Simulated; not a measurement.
# What PBE and RPA@PBE cost for WSe2

WSe2 has 3 atoms, and is taken here with a charge of −1 and with spin multiplicity 2. A run at the RPA@PBE/def2-TZVPD level (157 basis functions) needed 9.0 s, on 4 threads of an Arm Neoverse V1, building on an earlier run.

Neighbour distances: W–Se 2.31 Å. Single points, computed with an electronic-structure code. Settings: def2-TZVPD (157 functions); unrestricted; no search from other starts; core potential; started from an earlier run. Each run used 4 threads of an Arm Neoverse V1.

| Method | Energy (hartree) | Correlation energy (hartree) | Wall time | Notes |
| --- | --- | --- | --- | --- |
| PBE-D4 | −4869.64138 | – | 7.5 s |  |
| revPBE-D4 | −4869.99723 | – | 7.5 s |  |
| r²SCAN-D4 | −4870.33395 | – | 19 s | also forces |
| B3LYP-D4 | −4870.41069 | – | 13 s |  |
| CAM-B3LYP-D4 | −4870.49947 | – | 13 s |  |
| PBE0-D4 | −4869.73490 | – | 12 s |  |
| MP2 | −4867.07440 | −0.88244 | 4.6 s | 18 frozen orbitals |
| RPA@PBE | −4867.40341 | −1.28543 | 9.0 s | 18 frozen orbitals |

No ratio to PBE-D4 is drawn for the higher levels, because of different settings or a start from an earlier run. ⟨S²⟩ of the unrestricted determinant reaches 1.71, against 0.75 for a pure spin state.

The RPA@PBE run was launched with `dft run in.yaml --threads 4 --pin off --events-out ev --progress --plain --max-ram 3916MiB`.

Each time is the wall time of a single run on a host shared with other jobs, which makes it rough. The times of the program are those of a development build of December 2026. Results belong to these settings; their convergence is not shown here.
